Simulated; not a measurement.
# The cost of calculations on C5H7GeNO

C5H7GeNO (SMILES C=Cc1cn[c]([GeH3])o1) has 15 atoms, and is taken here as neutral and with spin multiplicity 1. A run at the CCSD(T)/def2-SVP level (165 basis functions) took 3.4 min, on 2 threads of an Arm Neoverse V1.

Neighbour distances include: Ge–C 1.96 Å, C–O 1.37 Å, C–N 1.30 to 1.38 Å, C–C 1.34 to 1.45 Å. Single points, run with an electronic-structure code. Hardware for each run: 2 threads of an Arm Neoverse V1.

| Method | Basis | Energy (hartree) | Correlation energy (hartree) | Wall time | Notes |
| --- | --- | --- | --- | --- | --- |
| MP2 | def2-TZVPP (363 functions) | −2399.64481 | −1.47679 | 41 s | 16 frozen orbitals |
| CCSD(T) | def2-SVP (165 functions) | −2398.85550 | −1.31802 | 3.4 min | 16 frozen orbitals |

No cost ratio is given, since the runs differ in settings.

Another geometry was used too. Neighbour distances include: Ge–C 1.92 Å, C–O 1.34 to 1.36 Å, C–N 1.30 to 1.36 Å, C–C 1.33 to 1.44 Å. Single point, run with an electronic-structure code. Settings: def2-SVP (165 functions); no search from other starts. r²SCAN-D4 took 5.7 s on 2 threads of an Arm Neoverse V1. Result: energy −2400.99090 hartree, HOMO–LUMO gap 3.81 eV.

The CCSD(T)/def2-SVP run was launched with `dft run input.yaml --threads 2 --pin off --max-ram 5220MiB --events-out events.jsonl --progress --plain --runs-dir runs`.

Times are wall-clock times, each measured once on a shared host, where other jobs can slow it. The program was a development build of December 2026, and later builds may differ in speed. Unless noted, its times include a search for a lower state from other starts. The results hold for the settings shown, and need not be converged.
